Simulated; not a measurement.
C2H2Cl2F2: results and run times by method

C2H2Cl2F2 (SMILES FCC(F)(Cl)Cl) has 8 atoms, and is taken here as neutral and with spin multiplicity 1. A run at the CCSD(T)/def2-TZVPP level (236 basis functions) took 3.1 min, on 4 threads of an Arm Neoverse V2. Every run below took under five minutes.

Neighbour distances: C–Cl 1.76 to 1.77 Å, C–F 1.34 to 1.36 Å, C–C 1.52 Å, C–H 1.09 Å. Single points, run with an electronic-structure code. Each one ran with 4 threads of an Arm Neoverse V2.

Method        Basis                       Energy (hartree)  Correlation energy (hartree)  HOMO–LUMO gap (eV)  Dipole (D)  Wall time  Notes
LDA           def2-TZVPP (236 functions)  −1192.70055       –                             6.15                –           1.3 s
revPBE-D4     def2-TZVPP (236 functions)  −1197.40002       –                             6.26                –           2.2 s
B97M-V        def2-TZVPP (236 functions)  −1197.32612       –                             7.02                –           8.5 s
r²SCAN-D4     def2-TZVPP (236 functions)  −1197.45263       –                             6.78                1.70        4.5 s      also forces
CAM-B3LYP-D4  def2-TZVPP (236 functions)  −1197.58398       –                             11.42               –           3.6 s
HSE06-D4      def2-TZVPP (236 functions)  −1197.03229       –                             8.02                –           3.4 s
PBE0-D4       def2-TZVPP (236 functions)  −1197.06011       –                             8.82                –           3.1 s
PBE-QIDH      def2-TZVPP (236 functions)  −1196.85069       –                             –                   –           5.5 s      14 frozen orbitals
MP2           def2-QZVPP (428 functions)  −1196.25238       −1.31692                      –                   –           18 s       14 frozen orbitals
RPA@PBE       def2-TZVPP (236 functions)  −1196.70744       −1.88447                      –                   –           5.5 s      14 frozen orbitals
CCSD(T)       def2-TZVPP (236 functions)  −1196.19310       −1.29498                      –                   –           3.1 min    14 frozen orbitals

With matching settings and hardware, PBE-QIDH/def2-TZVPP took about 4.2 times as long as LDA/def2-TZVPP, RPA@PBE/def2-TZVPP about 4.2 times and CCSD(T)/def2-TZVPP about 140 times. No ratio to LDA/def2-TZVPP is drawn for r²SCAN-D4/def2-TZVPP or MP2/def2-QZVPP, since the runs differ in settings.

The CCSD(T)/def2-TZVPP run was launched with:
    dft run in.yaml --threads 4 --pin off --events-out ev --progress --plain --max-ram 10444MiB

Each time is the wall time of a single run on a host shared with other jobs, which makes it rough. The times of the program are those of a development build of December 2026. Unless noted, its times include a search for a lower state from other starts. Results belong to these settings; their convergence is not shown here.
